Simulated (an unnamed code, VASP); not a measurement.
# Na3SbAs2: PBEsol and r²SCAN

The system is a crystal of composition Na3SbAs2. A relaxation of cell and atoms at the r²SCAN+rVV10 level (6 atoms, 6×6×2 k mesh) needed 46 s in the unnamed code, on 2 threads of an AMD EPYC 7R13 (Zen 3).

Starting cell: 6 atoms, space group P4/mmm, edges of 3.679, 3.679 and 10.690 Å, angles of 90°, 24.11 Å³ per atom. Relaxation of cell and atoms, run with the unnamed code. Settings: plane waves to 500 eV with PAW; a 6×6×2 k mesh; no spin polarisation. r²SCAN+rVV10 took 46 s on 2 threads of an AMD EPYC 7R13 (Zen 3). Result: relaxed volume 24.25 Å³/atom, no gap.

The cell is the same as at the start above. Single point with forces and stress, run with VASP 6.6.1. Settings: plane waves to 500 eV with PAW (As, Na_pv, Sb); a 6×6×2 k mesh; no spin polarisation; PBEsol with 1 MPI rank on an AMD EPYC (Zen 5). Result: no gap, pressure 0.1 GPa, largest force 0.084 eV/Å.

The r²SCAN+rVV10 run was launched with `dft run input.yaml --threads 2 --pin off --max-ram 20275MiB --backend cpu --events-out ev --progress --plain --runs-dir out`.

Each time is the wall time of a single run on a shared host, where other jobs can slow it. The unnamed code was a development build of December 2026, and later builds may differ in speed. Results belong to these settings; their convergence is not shown here.
